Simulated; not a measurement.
# The cost of calculations on SiHTeO2F

SiHTeO2F has 6 atoms, and is taken here as neutral and with spin multiplicity 3, which need not be its ground state. A run at the CCSD(T)/def2-SVP level (91 basis functions) took 73 s, on 1 thread of an Arm Neoverse V2. Every run below took under five minutes.

Neighbour distances: Si–Te 2.52 Å, Si–F 1.61 Å, Si–O 1.58 to 1.64 Å, O–H 0.96 Å. Single points, computed with an electronic-structure code. Settings: unrestricted; core potential. Hardware for each run: 1 thread of an Arm Neoverse V2.
- MP2 (def2-TZVPP, 199 functions; 12 frozen orbitals): 85 s; energy −807.19145 hartree, correlation energy −1.25276 hartree
- CCSD(T) (def2-SVP, 91 functions; 12 frozen orbitals): 73 s; energy −806.25552 hartree, correlation energy −0.77375 hartree

No ratio is drawn from the two times, since the runs differ in settings.

The CCSD(T)/def2-SVP run was launched with `dft run input.yaml --threads 1 --pin off --max-ram 2610MiB --events-out events.jsonl --progress --plain --runs-dir runs`.

Each time is the wall time of a single run on a shared host, where other jobs can slow it. The times of the program are those of a development build of December 2026. Unless noted, its times include a search for a lower state from other starts. The results hold for the settings shown, and need not be converged.
